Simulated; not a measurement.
# BSi2H2ClF2: results and run times by method

BSi2H2ClF2 has 8 atoms, and is taken here as neutral and with spin multiplicity 1. A run at the CCSD(T)/def2-SVP level (106 basis functions) needed 6.0 s, on 2 threads of an Intel Xeon 6975P-C (Granite Rapids). Every run below took under ten seconds.

Neighbour distances include: Si–Cl 2.06 Å, Si–F 1.61 Å, B–Si 1.85 Å, Si–H 1.49 Å. Single points, run with an electronic-structure code. Each run used 2 threads of an Intel Xeon 6975P-C (Granite Rapids).
- PBE0 (def2-SVPD, 157 functions; also forces): 3.9 s; energy −1263.93011 hartree, HOMO–LUMO gap 4.13 eV, dipole 0.67 D
- MP2 (def2-TZVPP, 247 functions; 18 frozen orbitals): 5.7 s; energy −1263.34264 hartree, correlation energy −1.01969 hartree
- CCSD(T) (def2-SVP, 106 functions; 18 frozen orbitals): 6.0 s; energy −1262.49857 hartree, correlation energy −0.83642 hartree

No ratio to PBE0/def2-SVPD is drawn for MP2/def2-TZVPP or CCSD(T)/def2-SVP, since the runs differ in settings.

Another geometry was used too. Neighbour distances include: Si–Cl 2.06 Å, Si–F 1.62 Å, B–Si 1.84 to 1.87 Å, Si–H 1.47 Å. Single point, computed with an electronic-structure code. Settings: def2-SVP (106 functions); no search from other starts. r²SCAN-D4 took 1.2 s on 2 threads of an Intel Xeon 6975P-C (Granite Rapids). Result: energy −1264.33446 hartree, HOMO–LUMO gap 2.57 eV.

The CCSD(T)/def2-SVP run was launched with `dft run input.yaml --threads 2 --pin off --max-ram 4350MiB --events-out events.jsonl --progress --plain --runs-dir runs`.

Each time is the wall time of a single run on a host shared with other jobs, which makes it rough. The program was a development build of December 2026, and later builds may differ in speed. Unless noted, its times include a search for a lower state from other starts. Results belong to these settings; their convergence is not shown here.
